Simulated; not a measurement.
# C2H5NS: results and run times by method

C2H5NS (SMILES C=NCS) has 9 atoms, and is taken here as neutral and with spin multiplicity 1. A run at the CCSD(T)/def2-TZVPP level (205 basis functions) needed 69 s, on 2 threads of an Arm Neoverse V2. Every run below took under five minutes.

Neighbour distances: C–S 1.81 Å, C–N 1.26 to 1.44 Å, S–H 1.34 Å, C–H 1.09 to 1.10 Å. Single points, computed with an electronic-structure code. Hardware for each run: 2 threads of an Arm Neoverse V2.

| Method | Basis | Energy (hartree) | Correlation energy (hartree) | HOMO–LUMO gap (eV) | Dipole (D) | Wall time | Notes |
| --- | --- | --- | --- | --- | --- | --- | --- |
| LDA | def2-TZVPP (205 functions) | −529.63149 | – | 3.76 | – | 1.2 s |  |
| BLYP-D4 | def2-TZVPP (205 functions) | −532.15157 | – | 3.86 | – | 1.9 s |  |
| B97M-V | def2-TZVPP (205 functions) | −532.08274 | – | 4.54 | – | 8.5 s |  |
| r²SCAN-D4 | def2-TZVPP (205 functions) | −532.08556 | – | 4.35 | 1.66 | 4.8 s | also forces |
| HSE06-D4 | def2-TZVPP (205 functions) | −531.88242 | – | 5.45 | – | 2.9 s |  |
| PBE0-D4 | def2-TZVPP (205 functions) | −531.89767 | – | 6.24 | – | 2.6 s |  |
| r²SCAN0-D4 | def2-TZVPP (205 functions) | −532.06415 | – | 6.52 | – | 4.7 s |  |
| PBE-QIDH | def2-TZVPP (205 functions) | −531.78509 | – | – | – | 4.9 s | 8 frozen orbitals |
| MP2 | def2-QZVPP (391 functions) | −531.43633 | −0.76302 | – | – | 19 s | 8 frozen orbitals |
| RPA@PBE | def2-TZVPP (205 functions) | −531.78738 | −1.17646 | – | – | 4.4 s | 8 frozen orbitals |
| CCSD(T) | def2-TZVPP (205 functions) | −531.44138 | −0.78569 | – | – | 69 s | 8 frozen orbitals |

With matching settings and hardware, PBE-QIDH/def2-TZVPP took about 4.0 times as long as LDA/def2-TZVPP, RPA@PBE/def2-TZVPP about 3.6 times and CCSD(T)/def2-TZVPP about 57 times. No ratio to LDA/def2-TZVPP is drawn for r²SCAN-D4/def2-TZVPP or MP2/def2-QZVPP, since the runs differ in settings.

The CCSD(T)/def2-TZVPP run was launched with `dft run in.yaml --threads 2 --pin off --events-out ev --progress --plain --max-ram 4352MiB`.

Each time is the wall time of a single run on a host shared with other jobs, which makes it rough. The program was a development build of December 2026, and later builds may differ in speed. Unless noted, its times include a search for a lower state from other starts. The results hold for the settings shown, and need not be converged.
